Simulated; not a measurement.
# C20H28B: results and run times by method

C20H28B has 49 atoms, and is taken here with a charge of +1 and with spin multiplicity 1. A run at the B2PLYP/def2-TZVP level (819 basis functions) took 17 s, on one NVIDIA H100 GPU and 2 threads of an AMD EPYC 7R13 (Zen 3), building on an earlier run. Every run below took under a minute.

Neighbour distances: C–C 1.49 to 1.60 Å, B–C 1.56 Å, C–H 1.10 to 1.13 Å, B–H 1.22 Å. Single points, computed with an electronic-structure code. Hardware for each run: one NVIDIA H100 GPU and 2 threads of an AMD EPYC 7R13 (Zen 3).
- PBE-D4 (def2-TZVP, 819 functions; no search from other starts; density fitting; started from an earlier run): 13 s; energy −802.76046 hartree, HOMO–LUMO gap 0.55 eV
- B3LYP-D4 (STO-3G, 133 functions): 13 s; energy −794.12089 hartree
- PBE0-D4 (def2-TZVP, 819 functions; no search from other starts; density fitting): 14 s; energy −802.88234 hartree, HOMO–LUMO gap 1.92 eV
- B2PLYP (def2-TZVP, 819 functions; 21 frozen orbitals; no search from other starts; density fitting; started from an earlier run): 17 s; energy −803.00142 hartree

No ratio to PBE-D4/def2-TZVP is drawn for B3LYP-D4/STO-3G, PBE0-D4/def2-TZVP or B2PLYP/def2-TZVP, because of different settings or a start from an earlier run.

The B2PLYP/def2-TZVP run was launched with `dft run in.yaml --threads 2 --pin off --events-out ev --progress --plain --max-ram 32768MiB --backend cuda --devices 0, --max-vram 18GiB`.

Times are wall-clock times, each measured once on a host shared with other jobs, which makes it rough. Other jobs may have used the GPU too. The times of the program are those of a development build of December 2026. Unless noted, its times include a search for a lower state from other starts. Results belong to these settings; their convergence is not shown here.
